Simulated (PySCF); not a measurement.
C7H12Si at 2 levels of theory: results, times and hardware

C7H12Si (SMILES [SiH3]C1CC2C=CC1C2) has 20 atoms, and is taken here as neutral and with spin multiplicity 1. A run at the B3LYP/def2-SVP level (176 basis functions) needed 18 s in PySCF, on 1 thread of an Arm Neoverse V1.

Neighbour distances: Si–C 1.90 Å, C–C 1.33 to 1.55 Å, Si–H 1.46 to 1.47 Å, C–H 1.07 to 1.09 Å. NMR calculation, run with PySCF 2.14.0 (with in-house routines). Settings: pcSseg-1 (203 functions); density fitting; continuum solvent, acetonitrile. mPW1PW91 took 41 s on 1 thread of an Arm Neoverse V1. Result: mean C shielding 116.5 ppm, mean H shielding 28.70 ppm, HOMO–LUMO gap 7.24 eV.

The geometry is the same as above. Single point, run with PySCF 2.14.0 (with in-house routines). Settings: def2-SVP (176 functions); density fitting; continuum solvent, acetonitrile. B3LYP took 18 s on 1 thread of an Arm Neoverse V1. Result: energy −563.14563 hartree, HOMO–LUMO gap 6.87 eV, dipole 1.00 D.

Each time is the wall time of a single run on a shared host, where other jobs can slow it. Results belong to these settings; their convergence is not shown here.
